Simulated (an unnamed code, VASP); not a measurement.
# How long does r²SCAN take for RbAsTe3?

The system is a crystal of composition RbAsTe3. A relaxation of cell and atoms at the r²SCAN+rVV10 level (5 atoms, 4×4×4 k mesh) needed 13 min in VASP, with 1 MPI rank on an AMD EPYC (Zen 5).

Starting cell: 5 atoms, space group Pm-3m, edges of 5.559 Å, angles of 90°, 34.35 Å³ per atom. Relaxation of cell and atoms, run with VASP 6.6.1. Settings: plane waves to 550 eV with PAW (As, Rb_sv, Te); a 4×4×4 k mesh; no spin polarisation. r²SCAN+rVV10 took 13 min with 1 MPI rank on an AMD EPYC (Zen 5). Result: relaxed volume 35.06 Å³/atom, no gap.

The time of r²SCAN+rVV10 includes a first relaxation with PBE, which took 69 s.

Starting cell: 5 atoms, space group Pm-3m, edges of 5.836 Å, angles of 90°, 39.75 Å³ per atom. Relaxation of cell and atoms, run with the unnamed code. Settings: plane waves to 420 eV with PAW; a 4×4×4 k mesh; no spin polarisation. PBEsol result: relaxed volume 34.35 Å³/atom, no gap.

Each step of the r²SCAN+rVV10 run was launched with `mpirun -np 1 vasp_std > vasp.out`.

Each time is the wall time of a single run on a shared host, where other jobs can slow it. The results hold for the settings shown, and need not be converged.
